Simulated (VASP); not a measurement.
# MgI2 at 3 levels of theory: results, times and hardware

The system is a crystal of composition MgI2. A run at the r²SCAN level (3 atoms, 6×6×4 k mesh) took 2.7 min in VASP, with 1 MPI rank on an Intel Xeon. Every run below took under five minutes.

Cell: 3 atoms, space group P-4m2, edges of 4.401, 4.401 and 7.289 Å, angles of 90°, 47.06 Å³ per atom. Single points with forces and stress, computed with VASP 6.6.1. Settings: a 6×6×4 k mesh; no spin polarisation.
- PBE (plane waves to 520 eV with PAW (I, Mg)): 58 s with 1 MPI rank on an Intel Xeon; gap 3.27 eV, pressure 0.0 GPa, largest force 0.006 eV/Å
- revPBE (plane waves to 600 eV with PAW (I, Mg); also fields on a grid): 47 s with 1 MPI rank on an AMD EPYC (Zen 5); gap 3.45 eV, pressure 0.7 GPa, largest force 0.056 eV/Å
- r²SCAN (plane waves to 520 eV with PAW (I, Mg); also fields on a grid): 2.7 min with 1 MPI rank on an Intel Xeon; gap 3.91 eV, pressure −0.6 GPa, largest force 0.084 eV/Å

No ratio to PBE is drawn for r²SCAN, since the runs differ in settings. From PBE to r²SCAN the gap goes from 3.27 to 3.91 eV. The time of r²SCAN includes a first step with PBE, which took 40 s.

Each step of the r²SCAN run was launched with `mpirun -np 1 vasp_std > vasp.out`.

Each time is the wall time of a single run on a host shared with other jobs, which makes it rough. Gaps are read on the k mesh, which can miss the band edges. The results hold for the settings shown, and need not be converged.
